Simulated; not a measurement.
# BeBSiH2OF at 2 levels of theory: results, times and hardware

BeBSiH2OF has 7 atoms, and is taken here as neutral and with spin multiplicity 1. A run at the r²SCAN-D4/def2-SVP level (79 basis functions) needed 1.5 s, on 2 threads of an Arm Neoverse V1. Every run below took under ten seconds.

Neighbour distances include: Si–F 1.64 Å, B–Si 1.92 Å, Be–Si 2.34 Å, B–O 1.20 Å. Single points, computed with an electronic-structure code. Hardware for each run: 2 threads of an Arm Neoverse V1.
- r²SCAN-D4 (def2-SVP, 79 functions; no search from other starts): 1.5 s; energy −504.93622 hartree
- HF (STO-3G, 31 functions): 0.14 s; energy −497.43680 hartree

No cost ratio is given, since the runs differ in settings.

The r²SCAN-D4/def2-SVP run was launched with `dft run input.yaml --threads 2 --pin off --max-ram 4350MiB --events-out events.jsonl --progress --plain --runs-dir runs`.

Times are wall-clock times, each measured once on a shared host, where other jobs can slow it. The program was a development build of December 2026, and later builds may differ in speed. Unless noted, its times include a search for a lower state from other starts. The results hold for the settings shown, and need not be converged.
